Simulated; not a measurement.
What PBEsol and r²SCAN cost for MgTe2

The system is a crystal of composition MgTe2. A relaxation of cell and atoms at the r²SCAN+rVV10 level (6 atoms, 6×6×6 k mesh) took 4.4 min, on 2 threads of an Arm Neoverse V1. Every run below took under five minutes.

Starting cell: 6 atoms, space group Ibam, edges of 6.200 Å, angles of 125.3°, 100.5° and 103.9°, 28.78 Å³ per atom. Relaxation of cell and atoms, computed with an electronic-structure code. Settings: plane waves to 500 eV with PAW; a 6×6×6 k mesh; no spin polarisation. r²SCAN+rVV10 took 4.4 min on 2 threads of an Arm Neoverse V1. Result: relaxed volume 30.33 Å³/atom, gap 0.95 eV.

Starting cell: 6 atoms, space group Ibam, edges of 6.606 Å, angles of 126°, 78.3° and 128°, 29.67 Å³ per atom. Relaxation of cell and atoms, run with an electronic-structure code. Settings: plane waves to 420 eV with PAW; a 6×6×6 k mesh; no spin polarisation. PBEsol took 3.2 min on 2 threads of an Arm Neoverse V1. Result: relaxed volume 28.78 Å³/atom, gap 0.46 eV.

The r²SCAN+rVV10 run was launched with:
    dft run input.yaml --threads 2 --pin off --max-ram 2211MiB --backend cpu --events-out ev --progress --plain --runs-dir out

Each time is the wall time of a single run on a shared host, where other jobs can slow it. The program was a development build of December 2026, and later builds may differ in speed. Gaps are read on the k mesh, which can miss the band edges. Results belong to these settings; their convergence is not shown here.
